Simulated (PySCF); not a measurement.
# How long does PBE0 take for C4H6FGeN?

C4H6FGeN (SMILES [F][GeH2][n]1cccc1) has 13 atoms, and is taken here as neutral and with spin multiplicity 1. An NMR calculation at the PBE0/pcSseg-1 level (173 basis functions) finished in 21 s in PySCF, on 1 thread of an Arm Neoverse V1.

Neighbour distances include: Ge–F 1.74 Å, Ge–N 1.83 Å, C–N 1.37 Å, C–C 1.36 to 1.41 Å. NMR calculations, computed with PySCF 2.14.0 (with in-house routines). Settings: density fitting.
- PW91 (STO-3G, 54 functions): 11 s on 1 thread of an Arm Neoverse V2; mean C shielding 132.3 ppm, mean H shielding 28.23 ppm, HOMO–LUMO gap 5.80 eV
- PBE0 (pcSseg-1, 173 functions; also field gradients): 21 s on 1 thread of an Arm Neoverse V1; mean C shielding 64.2 ppm, mean H shielding 25.23 ppm, HOMO–LUMO gap 6.27 eV
- mPW1PW91 (pcSseg-1, 173 functions): 18 s on 1 thread of an Arm Neoverse V2; mean C shielding 63.2 ppm, mean H shielding 25.30 ppm, HOMO–LUMO gap 6.28 eV

No ratio to PW91/STO-3G is drawn for PBE0/pcSseg-1 or mPW1PW91/pcSseg-1, since the runs differ in hardware or settings.

Times are wall-clock times, each measured once on a shared host, where other jobs can slow it. The results hold for the settings shown, and need not be converged.
